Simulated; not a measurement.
# What HF and r²SCAN cost for Si3H4O

Si3H4O has 8 atoms, and is taken here with a charge of +1 and with spin multiplicity 2. A run at the r²SCAN-D4/def2-SVP level (88 basis functions) finished in 4.2 s, on 2 threads of an Intel Xeon Platinum 8259CL (Cascade Lake). Every run below took under ten seconds.

Neighbour distances: Si–Si 2.28 Å, Si–O 1.54 to 1.86 Å, Si–H 1.44 to 1.48 Å. Single points, run with an electronic-structure code. Settings: unrestricted. Hardware for each run: 2 threads of an Intel Xeon Platinum 8259CL (Cascade Lake).
- r²SCAN-D4 (def2-SVP, 88 functions; no search from other starts): 4.2 s; energy −945.30673 hartree
- HF (STO-3G, 36 functions): 1.9 s; energy −932.73830 hartree

No ratio is drawn from the two times, since the runs differ in settings.

The r²SCAN-D4/def2-SVP run was launched with `dft run input.yaml --threads 2 --pin off --max-ram 4350MiB --events-out events.jsonl --progress --plain --runs-dir runs`.

Times are wall-clock times, each measured once on a host shared with other jobs, which makes it rough. The times of the program are those of a development build of December 2026. Unless noted, its times include a search for a lower state from other starts. Results belong to these settings; their convergence is not shown here.
